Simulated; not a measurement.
# Timings for Ta2Mo2O11: PBE, HSE06 and more

The system is a crystal of composition Ta2Mo2O11. A run at the HSE06 level (15 atoms, 4×4×4 k mesh) finished in 2.6 min, on one NVIDIA H100 GPU and 2 threads of an AMD EPYC 7R13 (Zen 3). Every run below took under five minutes.

Cell: 15 atoms, space group R-3m, edges of 8.920 Å, angles of 36.9°, 15.25 Å³ per atom. Single points with forces, stress and bands on a path, computed with an electronic-structure code. Settings: no spin polarisation. Hardware for each run: one NVIDIA H100 GPU and 2 threads of an AMD EPYC 7R13 (Zen 3).
- PBE (plane waves to 420 eV with PAW; 6×6×6 mesh): 27 s; gap 2.73 eV, pressure 5.2 GPa, largest force 0.448 eV/Å
- r²SCAN (plane waves to 500 eV with PAW; 6×6×6 mesh): 26 s; gap 3.11 eV, pressure 0.9 GPa, largest force 0.069 eV/Å
- HSE06 (plane waves to 420 eV with PAW; 4×4×4 mesh): 2.6 min; gap 4.06 eV, pressure −1.1 GPa, largest force 1.046 eV/Å
- PBE0 (plane waves to 420 eV with PAW; 4×4×4 mesh; also fields on a grid): 2.9 min; gap 4.81 eV, pressure −1.1 GPa, largest force 1.055 eV/Å

No ratio to PBE is drawn for r²SCAN, HSE06 or PBE0, since the runs differ in settings.

Starting cell: 15 atoms, space group R-3m, edges of 9.071 Å, angles of 36.4°, 15.71 Å³ per atom. Relaxation of cell and atoms, computed with an electronic-structure code. Settings: plane waves to 500 eV with PAW; a 6×6×6 k mesh; no spin polarisation. r²SCAN+rVV10 took 54 s on one NVIDIA H100 GPU and 2 threads of an AMD EPYC 7R13 (Zen 3). Result: relaxed volume 15.25 Å³/atom, gap 3.10 eV.

Times are wall-clock times, each measured once on a host shared with other jobs, which makes it rough. Other jobs may have used the GPU too. The program was a development build of December 2026, and later builds may differ in speed. Gaps are read on the k mesh, which can miss the band edges. The results hold for the settings shown, and need not be converged.
